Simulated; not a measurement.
# Timings for GeSiH4Cl: r²SCAN, CCSD(T) and more

GeSiH4Cl (SMILES [SiH3][GeH+][Cl]) has 7 atoms, and is taken here with a charge of +1 and with spin multiplicity 1. A run at the CCSD(T)/def2-TZVP level (146 basis functions) finished in 15 s, on 1 thread of an Intel Xeon 6975P-C (Granite Rapids).

Neighbour distances: Ge–Cl 2.10 Å, Ge–Si 2.45 Å, Ge–H 1.54 Å, Si–H 1.48 Å. Single points, computed with an electronic-structure code. Each run used 1 thread of an Intel Xeon 6975P-C (Granite Rapids).
- PBE0 (def2-TZVPD, 179 functions; also forces): 5.7 s; energy −2828.31683 hartree, HOMO–LUMO gap 5.14 eV
- CCSD(T) (def2-TZVP, 146 functions; 19 frozen orbitals): 15 s; energy −2826.50135 hartree, correlation energy −0.58917 hartree

No cost ratio is given, since the runs differ in settings.

Another geometry was used too. Neighbour distances: Ge–Cl 2.07 Å, Ge–Si 2.57 Å, Ge–H 1.59 Å, Si–H 1.47 Å. Single point, computed with an electronic-structure code. Settings: def2-SVP (88 functions); no search from other starts. r²SCAN-D4 took 1.3 s on 1 thread of an Intel Xeon 6975P-C (Granite Rapids). Result: energy −2828.26162 hartree, HOMO–LUMO gap 3.53 eV.

The CCSD(T)/def2-TZVP run was launched with `dft run input.yaml --threads 1 --pin off --max-ram 2610MiB --events-out events.jsonl --progress --plain --runs-dir runs`.

Each time is the wall time of a single run on a host shared with other jobs, which makes it rough. The times of the program are those of a development build of December 2026. Unless noted, its times include a search for a lower state from other starts. Results belong to these settings; their convergence is not shown here.
